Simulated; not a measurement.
Timings for CH4SiSn: HF and r²SCAN

CH4SiSn has 7 atoms, and is taken here with a charge of +1 and with spin multiplicity 2. A run at the r²SCAN-D4/def2-SVP level (78 basis functions) needed 5.1 s, on 1 thread of an Arm Neoverse V2.

Neighbour distances: Sn–Si 2.77 Å, Si–C 1.73 Å, Sn–H 1.99 Å, C–H 1.07 Å. No bond of normal length joins CH2SiSn, H and H, which come within 0.84 Å. Single points, run with an electronic-structure code. Settings: unrestricted. Each one ran with 1 thread of an Arm Neoverse V2.

Method     Basis                    Energy (hartree)  Wall time  Notes
r²SCAN-D4  def2-SVP (78 functions)  −543.73262        5.1 s      no search from other starts; core potential
HF         STO-3G (45 functions)    −6288.20901       5.4 s

No ratio is drawn from the two times, since the runs differ in settings. ⟨S²⟩ of the unrestricted determinant reaches 1.62, against 0.75 for a pure spin state.

The r²SCAN-D4/def2-SVP run was launched with:
    dft run input.yaml --threads 1 --pin off --max-ram 2610MiB --events-out events.jsonl --progress --plain --runs-dir runs

Each time is the wall time of a single run on a shared host, where other jobs can slow it. The times of the program are those of a development build of December 2026. Unless noted, its times include a search for a lower state from other starts. Results belong to these settings; their convergence is not shown here.
